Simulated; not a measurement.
# The cost of calculations on C3H4BN

C3H4BN has 9 atoms, and is taken here with a charge of +1 and with spin multiplicity 2. A run at the RPA@HF/def2-TZVPP level (211 basis functions) needed 29 s, on 2 threads of an Intel Xeon at 2.7 GHz. Every run below took under five minutes.

Neighbour distances include: C–N 1.00 Å, C–C 1.08 Å, B–N 1.76 Å, B–C 1.67 Å. The geometry need not be a minimum. Single point, run with an electronic-structure code. Settings: def2-TZVPP (211 functions); restricted open-shell. RPA@HF (5 frozen orbitals) took 29 s on 2 threads of an Intel Xeon at 2.7 GHz. Result: energy −195.30103 hartree, correlation energy −0.82895 hartree.

Another geometry was used too. Neighbour distances include: C–N 1.27 Å, C–C 1.19 Å, B–N 1.37 Å, B–C 1.59 Å. The geometry need not be a minimum. Single point with forces, computed with an electronic-structure code. Settings: def2-TZVP (179 functions); unrestricted. ωB97 took 95 s on 2 threads of an Intel Xeon at 2.7 GHz. Result: energy −195.91647 hartree.

The RPA@HF/def2-TZVPP run was launched with `dft run in.yaml --threads 2 --pin off --events-out ev --progress --plain --max-ram 4352MiB`.

Times are wall-clock times, each measured once on a host shared with other jobs, which makes it rough. The program was a development build of December 2026, and later builds may differ in speed. Unless noted, its times include a search for a lower state from other starts. The results hold for the settings shown, and need not be converged.
